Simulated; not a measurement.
# CH3BS at 6 levels of theory: results, times and hardware

CH3BS has 6 atoms, and is taken here as neutral and with spin multiplicity 1. A run at the CCSD(T)/def2-TZVPP level (146 basis functions) finished in 3.5 s, on 2 threads of an AMD EPYC 9B45 (Zen 5). Every run below took under ten seconds.

Neighbour distances: C–S 1.52 Å, B–C 1.49 Å, B–H 1.22 Å. Single points, run with an electronic-structure code. Settings: def2-TZVPP (146 functions). Hardware for each run: 2 threads of an AMD EPYC 9B45 (Zen 5).

| Method | Energy (hartree) | Correlation energy (hartree) | HOMO–LUMO gap (eV) | Wall time | Notes |
| --- | --- | --- | --- | --- | --- |
| PBE-D4 | −462.66939 | – | – | 0.45 s |  |
| r²SCAN-D4 | −462.86193 | – | – | 0.85 s |  |
| B3LYP-D4 | −462.96033 | – | – | 0.60 s |  |
| PBE0-D4 | −462.70067 | – | 6.12 | 0.60 s |  |
| ωB97M-V | −462.86535 | – | – | 1.6 s |  |
| CCSD(T) | −462.29058 | −0.50635 | – | 3.5 s | 7 frozen orbitals |

On like hardware and at like settings, CCSD(T) took about 2.2 times as long as ωB97M-V.

The CCSD(T) run was launched with `dft run in.yaml --threads 2 --pin off --events-out ev --progress --plain --max-ram 4352MiB`.

Each time is the wall time of a single run on a shared host, where other jobs can slow it. The times of the program are those of a development build of December 2026. Unless noted, its times include a search for a lower state from other starts. The results hold for the settings shown, and need not be converged.
